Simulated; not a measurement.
# Timings for C4HF5: LDA, CCSD(T) and more

C4HF5 (SMILES FC(F)C#CC(F)(F)F) has 10 atoms, and is taken here as neutral and with spin multiplicity 1. A run at the CCSD(T)/def2-SVP level (131 basis functions) needed 47 s, on 8 threads of an Intel Xeon at 2.5 GHz. Every run below took under a minute.

Neighbour distances: C–F 1.33 to 1.35 Å, C–C 1.20 to 1.46 Å, C–H 1.09 Å. Single points, run with an electronic-structure code.

| Method | Basis | Energy (hartree) | Correlation energy (hartree) | HOMO–LUMO gap (eV) | Dipole (D) | Wall time | Hardware | Notes |
| --- | --- | --- | --- | --- | --- | --- | --- | --- |
| LDA | def2-TZVPP (293 functions) | −647.91617 | – | 6.13 | – | 9.1 s | 8 threads, Intel Xeon at 2.5 GHz |  |
| BLYP-D4 | def2-TZVPP (293 functions) | −652.38147 | – | 6.22 | – | 11 s | 8 threads, Intel Xeon at 2.5 GHz |  |
| B97M-V | def2-TZVPP (293 functions) | −652.27328 | – | 6.87 | – | 20 s | 8 threads, Intel Xeon at 2.5 GHz |  |
| r²SCAN-D4 | def2-TZVPP (293 functions) | −652.16150 | – | 6.73 | 1.59 | 15 s | 8 threads, Intel Xeon at 2.5 GHz | also forces |
| HF | def2-mTZVPP (201 functions) | −649.43229 | – | – | 1.92 | 18 s | 4 threads, Arm Neoverse V1 | also forces |
| BHLYP-D4 | def2-TZVPP (293 functions) | −652.18050 | – | 10.97 | – | 11 s | 8 threads, Intel Xeon at 2.5 GHz |  |
| HSE06-D4 | def2-TZVPP (293 functions) | −651.77256 | – | 7.81 | – | 12 s | 8 threads, Intel Xeon at 2.5 GHz |  |
| PBE0-D4 | def2-TZVPP (293 functions) | −651.80035 | – | 8.61 | – | 13 s | 8 threads, Intel Xeon at 2.5 GHz |  |
| PBE-QIDH | def2-TZVPP (293 functions) | −651.70746 | – | – | – | 25 s | 8 threads, Intel Xeon at 2.5 GHz | 9 frozen orbitals |
| MP2 | def2-TZVPP (293 functions) | −651.29689 | −1.84027 | – | – | 22 s | 8 threads, Intel Xeon at 2.5 GHz | 9 frozen orbitals |
| RPA@PBE | def2-TZVPP (293 functions) | −652.10891 | −2.76352 | – | – | 16 s | 8 threads, Intel Xeon at 2.5 GHz | 9 frozen orbitals |
| CCSD(T) | def2-SVP (131 functions) | −650.13489 | −1.47683 | – | – | 47 s | 8 threads, Intel Xeon at 2.5 GHz | 9 frozen orbitals |

No ratio to LDA/def2-TZVPP is drawn for the higher levels, because of different settings or possibly different loads on the hosts.

The CCSD(T)/def2-SVP run was launched with `dft run in.yaml --threads 8 --pin off --events-out ev --progress --plain --max-ram 20889MiB`.

Each time is the wall time of a single run on a shared host, where other jobs can slow it. The program was a development build of December 2026, and later builds may differ in speed. Unless noted, its times include a search for a lower state from other starts. Results belong to these settings; their convergence is not shown here.
